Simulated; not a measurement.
AgCu5 at 7 levels of theory: results, times and hardware

AgCu5 has 6 atoms, and is taken here with a charge of +1 and with spin multiplicity 2. A run at the RPA@PBE/def2-TZVP level (265 basis functions) took 44 s, on 4 threads of an Arm Neoverse V1, building on an earlier run. Every run below took under five minutes.

Neighbour distances: Ag–Cu 2.54 to 2.63 Å, Cu–Cu 2.32 to 2.38 Å. Single points, run with an electronic-structure code. Settings: unrestricted; no search from other starts. Hardware for each run: 4 threads of an Arm Neoverse V1.

Method     Basis                      Energy (hartree)  Correlation energy (hartree)  Wall time  Notes
PBE-D4     def2-SVP (186 functions)   −8347.06773       –                             12 s       core potential; started from an earlier run; also forces
r²SCAN-D4  def2-SVP (186 functions)   −8348.26600       –                             29 s       core potential; started from an earlier run
HF         STO-3G (117 functions)     −13249.08469      –                             1.8 min
B3LYP-D4   def2-SVP (186 functions)   −8348.56651       –                             19 s       core potential; started from an earlier run
PBE0-D4    def2-SVP (186 functions)   −8347.04403       –                             14 s       core potential; started from an earlier run
PBE-QIDH   def2-SVP (186 functions)   −8345.24212       –                             34 s       45 frozen orbitals; core potential; started from an earlier run
RPA@PBE    def2-TZVP (265 functions)  −8343.65070       −3.31715                      44 s       45 frozen orbitals; core potential; started from an earlier run

No ratio to PBE-D4/def2-SVP is drawn for the higher levels, since the runs differ in settings. ⟨S²⟩ of the unrestricted determinant reaches 7.68, against 0.75 for a pure spin state.

The RPA@PBE/def2-TZVP run was launched with:
    dft run in.yaml --threads 4 --pin off --events-out ev --progress --plain --max-ram 4787MiB

Each time is the wall time of a single run on a host shared with other jobs, which makes it rough. The times of the program are those of a development build of December 2026. Results belong to these settings; their convergence is not shown here.
